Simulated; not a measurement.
# What PBE and HSE06 cost for MgAl47N47

The system is a supercell of composition MgAl47N47 with a charge of −1 per cell. A run at the HSE06 level (95 atoms, 1×1×1 shifted k mesh) needed 46 s, on one NVIDIA GB300 GPU and 8 threads of an Arm Neoverse V2. Every run below took under a minute.

Cell: 95 atoms, edges of 9.341, 10.787 and 9.967 Å, angles of 90°, 10.57 Å³ per atom. Single points with forces, populations and analysis of states, computed with an electronic-structure code. Settings: a 1×1×1 shifted k mesh; spin-polarised; symmetry off.

| Method | Basis | Gap (eV) | Largest force (eV/Å) | Net moment (μB) | Wall time | Hardware |
| --- | --- | --- | --- | --- | --- | --- |
| LDA | PAW, 420 eV | 0.42 | 0.164 | 1.00 | 7.2 s | 1 × NVIDIA H100 + 4 threads, AMD EPYC 7R13 (Zen 3) |
| PBE | PAW, 420 eV | 0.72 | 0.109 | 1.00 | 7.7 s | 1 × NVIDIA H100 + 4 threads, AMD EPYC 7R13 (Zen 3) |
| r²SCAN | PAW, 500 eV | 1.21 | 0.123 | 1.00 | 14 s | 1 × NVIDIA H100 + 4 threads, AMD EPYC 7R13 (Zen 3) |
| HSE06 | PAW, 420 eV | 1.49 | 0.160 | 1.00 | 46 s | 1 × NVIDIA GB300 + 8 threads, Arm Neoverse V2 |
| PBE0 | PAW, 420 eV | 2.22 | 0.163 | 1.00 | 53 s | 1 × NVIDIA H100 + 4 threads, AMD EPYC 7R13 (Zen 3) |

No ratio to PBE is drawn for r²SCAN, HSE06 or PBE0, because of different hardware or settings or searches for a lower state. The gap is 0.77 eV wider with HSE06 than with PBE.

The HSE06 run was launched with `dft run in.yaml --threads 8 --pin off --max-ram 118750MiB --runs-dir r --events-out ev --progress --plain --backend cuda --devices 0,`.

Times are wall-clock times, each measured once on a shared host, where other jobs can slow it. Other jobs may have used the GPU too. The times of the program are those of a development build of December 2026. With spin, its times can include a search for a lower state. Gaps lie between the cell's highest filled and lowest empty level on the k mesh. The results hold for the settings shown, and need not be converged.
